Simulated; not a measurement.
C3H8Sn at 11 levels of theory: results, times and hardware

C3H8Sn (SMILES C=[CH][SnH2][CH3]) has 12 atoms, and is taken here as neutral and with spin multiplicity 1. A run at the CCSD(T)/def2-TZVPP level (255 basis functions) took 96 s, on 4 threads of an Intel Xeon Platinum 8581C (Emerald Rapids). Every run below took under five minutes.

Neighbour distances: Sn–C 2.13 to 2.14 Å, C–C 1.33 Å, Sn–H 1.71 Å, C–H 1.09 Å. Single points, run with an electronic-structure code. Settings: core potential. Each one ran with 4 threads of an Intel Xeon Platinum 8581C (Emerald Rapids).

Method     Basis                       Energy (hartree)  Correlation energy (hartree)  HOMO–LUMO gap (eV)  Dipole (D)  Wall time  Notes
LDA        def2-TZVPP (255 functions)  −331.93673        –                             5.40                –           0.95 s
BLYP-D4    def2-TZVPP (255 functions)  −333.31981        –                             5.45                –           1.5 s
B97M-V     def2-TZVPP (255 functions)  −333.43553        –                             5.96                –           4.5 s
r²SCAN-D4  def2-TZVPP (255 functions)  −333.43197        –                             5.91                0.73        2.7 s      also forces
HSE06-D4   def2-TZVPP (255 functions)  −333.27744        –                             6.82                –           2.3 s
PBE0-D4    def2-TZVPP (255 functions)  −333.28753        –                             7.60                –           2.0 s
ωB97X-V    def2-TZVPP (255 functions)  −333.37609        –                             12.17               –           4.7 s
PBE-QIDH   def2-TZVPP (255 functions)  −333.06876        –                             –                   –           4.0 s      7 frozen orbitals
MP2        def2-QZVPP (493 functions)  −332.70582        −1.08959                      –                   –           16 s       7 frozen orbitals
RPA@PBE    def2-TZVPP (255 functions)  −332.92002        −1.36011                      –                   –           4.3 s      7 frozen orbitals
CCSD(T)    def2-TZVPP (255 functions)  −332.52469        −0.91578                      –                   –           96 s       7 frozen orbitals

At the same numerical settings on the same kind of machine, PBE-QIDH/def2-TZVPP took about 2.7 times as long as BLYP-D4/def2-TZVPP, RPA@PBE/def2-TZVPP about 3.0 times and CCSD(T)/def2-TZVPP about 66 times. No ratio to BLYP-D4/def2-TZVPP is drawn for r²SCAN-D4/def2-TZVPP or MP2/def2-QZVPP, since the runs differ in settings.

The CCSD(T)/def2-TZVPP run was launched with:
    dft run in.yaml --threads 4 --pin off --events-out ev --progress --plain --max-ram 10444MiB

Each time is the wall time of a single run on a shared host, where other jobs can slow it. The times of the program are those of a development build of December 2026. Unless noted, its times include a search for a lower state from other starts. Results belong to these settings; their convergence is not shown here.
